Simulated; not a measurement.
# CH4NOS: results and run times by method

CH4NOS (SMILES NSC[O-]) has 8 atoms, and is taken here with a charge of −1 and with spin multiplicity 1. A run at the r²SCAN-D4/def2-SVPD level (122 basis functions) took 2.1 s, on 2 threads of an Arm Neoverse V1. Every run below took under ten seconds.

Neighbour distances include: N–S 1.73 Å, C–S 2.06 Å, C–O 1.26 Å, N–H 1.02 to 1.05 Å. Single points, computed with an electronic-structure code. Hardware for each run: 2 threads of an Arm Neoverse V1.
- r²SCAN-D4 (def2-SVPD, 122 functions; no search from other starts): 2.1 s; energy −568.32749 hartree
- HF (STO-3G, 28 functions): 0.10 s; energy −560.24895 hartree

No cost ratio is given, since the runs differ in settings.

The r²SCAN-D4/def2-SVPD run was launched with `dft run input.yaml --threads 2 --pin off --max-ram 4350MiB --events-out events.jsonl --progress --plain --runs-dir runs`.

Each time is the wall time of a single run on a host shared with other jobs, which makes it rough. The program was a development build of December 2026, and later builds may differ in speed. Unless noted, its times include a search for a lower state from other starts. The results hold for the settings shown, and need not be converged.
